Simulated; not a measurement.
# The cost of calculations on CH3Cl2

CH3Cl2 has 6 atoms, and is taken here as neutral and with spin multiplicity 2. A run at the CCSD(T)/def2-TZVPP level (157 basis functions) needed 1.8 min, on 2 threads of an Arm Neoverse V1. Every run below took under five minutes.

Neighbour distances: C–Cl 1.73 Å, C–H 1.09 to 1.16 Å. No bond of normal length joins CH3Cl and Cl, which come within 1.76 Å. Single points, run with an electronic-structure code. Settings: unrestricted. Hardware for each run: 2 threads of an Arm Neoverse V1.

| Method | Basis | Energy (hartree) | Correlation energy (hartree) | Wall time | Notes |
| --- | --- | --- | --- | --- | --- |
| BLYP-D4 | def2-TZVPP (157 functions) | −960.27702 | – | 5.5 s |  |
| PBE-D4 | def2-TZVPP (157 functions) | −959.86634 | – | 6.0 s |  |
| B97M-V | def2-TZVPP (157 functions) | −960.04930 | – | 21 s |  |
| r²SCAN-D4 | def2-TZVPP (157 functions) | −960.20674 | – | 13 s |  |
| B3LYP-D4 | def2-TZVPP (157 functions) | −960.33312 | – | 7.5 s |  |
| PBE0-D4 | def2-TZVPP (157 functions) | −959.93997 | – | 6.5 s |  |
| ωB97M-V | def2-TZVPP (157 functions) | −960.20878 | – | 21 s |  |
| B2PLYP | def2-TZVPP (157 functions) | −959.98757 | – | 7.5 s | 11 frozen orbitals |
| MP2 | def2-QZVPP (287 functions) | −959.21899 | −0.59868 | 47 s | 11 frozen orbitals |
| RPA@PBE | def2-TZVPP (157 functions) | −959.49945 | −0.95752 | 9.5 s | 11 frozen orbitals |
| CCSD(T) | def2-TZVPP (157 functions) | −959.21817 | −0.62546 | 1.8 min | 11 frozen orbitals |

No ratio to PBE-D4/def2-TZVPP is drawn for the higher levels, because of different settings or searches for a lower state.

The CCSD(T)/def2-TZVPP run was launched with `dft run in.yaml --threads 2 --pin off --events-out ev --progress --plain --max-ram 4352MiB`.

Each time is the wall time of a single run on a shared host, where other jobs can slow it. The times of the program are those of a development build of December 2026. Unless noted, its times include a search for a lower state from other starts. The results hold for the settings shown, and need not be converged.
